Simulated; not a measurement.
# What HF and r²SCAN cost for CH3FKSi

CH3FKSi (SMILES [CH2][SiH](F)[K]) has 7 atoms, and is taken here as neutral and with spin multiplicity 2. A run at the r²SCAN-D4/def2-SVP level (85 basis functions) took 4.2 s, on 2 threads of an Arm Neoverse V1. Every run below took under ten seconds.

Neighbour distances include: K–Si 3.27 Å, Si–F 1.65 Å, Si–C 1.78 Å, Si–H 1.47 Å. Single points, computed with an electronic-structure code. Settings: unrestricted. Each run used 2 threads of an Arm Neoverse V1.
- r²SCAN-D4 (def2-SVP, 85 functions; no search from other starts): 4.2 s; energy −1028.75413 hartree
- HF (STO-3G, 35 functions): 0.36 s; energy −1015.82338 hartree

No ratio is drawn from the two times, since the runs differ in settings. ⟨S²⟩ of the unrestricted determinant reaches 1.16, against 0.75 for a pure spin state.

The r²SCAN-D4/def2-SVP run was launched with `dft run input.yaml --threads 2 --pin off --max-ram 4350MiB --events-out events.jsonl --progress --plain --runs-dir runs`.

Each time is the wall time of a single run on a shared host, where other jobs can slow it. The program was a development build of December 2026, and later builds may differ in speed. Unless noted, its times include a search for a lower state from other starts. The results hold for the settings shown, and need not be converged.
